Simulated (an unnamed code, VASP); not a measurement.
# CuGeN: results and run times by method

The system is a crystal of composition CuGeN. A relaxation of cell and atoms at the r²SCAN+rVV10 level (6 atoms, 8×6×4 k mesh) took 2.1 min in the unnamed code, on 2 threads of an Arm Neoverse V2.

Starting cell: 6 atoms, space group Pmmn, edges of 3.081, 3.779 and 6.845 Å, angles of 90°, 13.28 Å³ per atom. Relaxation of cell and atoms, run with the unnamed code. Further output: fields on a grid. Settings: plane waves to 500 eV with PAW; an 8×6×4 k mesh; no spin polarisation. r²SCAN+rVV10 took 2.1 min on 2 threads of an Arm Neoverse V2. Result: relaxed volume 13.24 Å³/atom, no gap.

The cell is the same as at the start above. Single point with forces, stress and fields on a grid, run with VASP 6.6.1. Settings: plane waves to 600 eV with PAW (Cu, Ge_d, N); a 6×6×4 k mesh; no spin polarisation; PBEsol. Result: no gap, pressure 0.3 GPa, largest force 0.039 eV/Å.

The r²SCAN+rVV10 run was launched with `dft run input.yaml --threads 2 --pin off --max-ram 2211MiB --backend cpu --events-out ev --progress --plain --runs-dir out`.

Times are wall-clock times, each measured once on a shared host, where other jobs can slow it. The unnamed code was a development build of December 2026, and later builds may differ in speed. The results hold for the settings shown, and need not be converged.
